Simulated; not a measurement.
# How long does CCSD(T) take for C8H18N4Si?

C8H18N4Si has 31 atoms, and is taken here as neutral and with spin multiplicity 1. A run at the CCSD(T)/def2-SVP level (276 basis functions) needed 32 s, on one NVIDIA H100 GPU and 2 threads of an AMD EPYC 7R13 (Zen 3), building on an earlier run. Every run below took under a minute.

Neighbour distances: Si–N 1.90 to 2.11 Å, C–N 1.33 to 1.44 Å, C–C 1.50 Å, C–H 1.11 to 1.12 Å. Single points, computed with an electronic-structure code. Settings: no search from other starts. Each one ran with one NVIDIA H100 GPU and 2 threads of an AMD EPYC 7R13 (Zen 3).

| Method | Basis | Energy (hartree) | Correlation energy (hartree) | HOMO–LUMO gap (eV) | Dipole (D) | Wall time | Notes |
| --- | --- | --- | --- | --- | --- | --- | --- |
| PBE-D4 | def2-TZVP (517 functions) | −823.61088 | – | 3.06 | 2.76 | 6.5 s | density fitting; started from an earlier run; also forces |
| r²SCAN-D4 | def2-TZVP (517 functions) | −824.07753 | – | 3.35 | – | 5.5 s | density fitting; started from an earlier run |
| HF | 6-31G (157 functions) | −819.85582 | – | 10.74 | – | 4.3 s |  |
| B3LYP-D4 | def2-TZVP (517 functions) | −824.48657 | – | 4.49 | – | 8.5 s | density fitting; started from an earlier run |
| PBE0-D4 | def2-TZVP (517 functions) | −823.67717 | – | 4.84 | – | 6.5 s | density fitting; started from an earlier run |
| B2PLYP | def2-TZVP (517 functions) | −823.80172 | – | – | – | 8.5 s | 17 frozen orbitals; density fitting; started from an earlier run |
| MP2 | def2-TZVP (517 functions) | −822.59760 | −2.26266 | – | – | 9.5 s | 17 frozen orbitals; started from an earlier run |
| RPA@PBE | def2-TZVP (517 functions) | −823.84515 | −3.65841 | – | – | 14 s | 17 frozen orbitals; started from an earlier run |
| CCSD(T) | def2-SVP (276 functions) | −821.73127 | −2.07472 | – | – | 32 s | 17 frozen orbitals; started from an earlier run |

No ratio to PBE-D4/def2-TZVP is drawn for the higher levels, since the runs differ in settings.

The CCSD(T)/def2-SVP run was launched with `dft run in.yaml --threads 2 --pin off --events-out ev --progress --plain --max-ram 32768MiB --backend cuda --devices 0, --max-vram 18GiB`.

Times are wall-clock times, each measured once on a host shared with other jobs, which makes it rough. Other jobs may have used the GPU too. The program was a development build of December 2026, and later builds may differ in speed. Results belong to these settings; their convergence is not shown here.
